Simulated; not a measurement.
# AlBSiH at 2 levels of theory: results, times and hardware

AlBSiH (SMILES [BH]1[Al+][Si]1) has 4 atoms, and is taken here with a charge of +1 and with spin multiplicity 3, which need not be its ground state. A run at the r²SCAN-D4/def2-SVP level (55 basis functions) needed 3.3 s, on 1 thread of an Arm Neoverse V1. Every run below took under ten seconds.

Neighbour distances: Al–Si 2.50 Å, B–Si 1.91 Å, Al–B 2.19 Å, B–H 1.16 Å. Single points, computed with an electronic-structure code. Settings: unrestricted. Each one ran with 1 thread of an Arm Neoverse V1.
- r²SCAN-D4 (def2-SVP, 55 functions; no search from other starts): 3.3 s; energy −556.70170 hartree
- HF (STO-3G, 24 functions): 0.36 s; energy −549.27752 hartree

No cost ratio is given, since the runs differ in settings.

The r²SCAN-D4/def2-SVP run was launched with `dft run input.yaml --threads 1 --pin off --max-ram 2610MiB --events-out events.jsonl --progress --plain --runs-dir runs`.

Each time is the wall time of a single run on a host shared with other jobs, which makes it rough. The program was a development build of December 2026, and later builds may differ in speed. Unless noted, its times include a search for a lower state from other starts. The results hold for the settings shown, and need not be converged.
